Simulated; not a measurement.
# Hf30GaO64 at 2 levels of theory: results, times and hardware

The system is a supercell of composition Hf30GaO64 with a charge of −4 per cell. A run at the r²SCAN level (95 atoms, 1×1×1 k mesh) finished in 14 s, on one NVIDIA H100 GPU and 4 threads of an AMD EPYC 7R13 (Zen 3). Every run below took under a minute.

Cell: 95 atoms, edges of 10.589, 11.438 and 10.203 Å, angles of 90°, 90° and 62.4°, 11.53 Å³ per atom. Single points with forces, run with an electronic-structure code. Settings: spin-polarised; total moment held. Each one ran with one NVIDIA H100 GPU and 4 threads of an AMD EPYC 7R13 (Zen 3).
- PBE (plane waves to 420 eV with PAW (an earlier set); 1×1×1 shifted mesh): 15 s; gap 0.18 eV, largest force 0.183 eV/Å, net moment 1.00 μB
- r²SCAN (plane waves to 500 eV with PAW (an earlier set); 1×1×1 mesh): 14 s; gap 0.42 eV, largest force 0.343 eV/Å, net moment 1.00 μB

No ratio is drawn from the two times, since the runs differ in settings.

Times are wall-clock times, each measured once on a host shared with other jobs, which makes it rough. Other jobs may have used the GPU too. The times of the program are those of a development build of December 2026. With spin, its times can include a search for a lower state. Gaps lie between the cell's highest filled and lowest empty level on the k mesh. The results hold for the settings shown, and need not be converged.
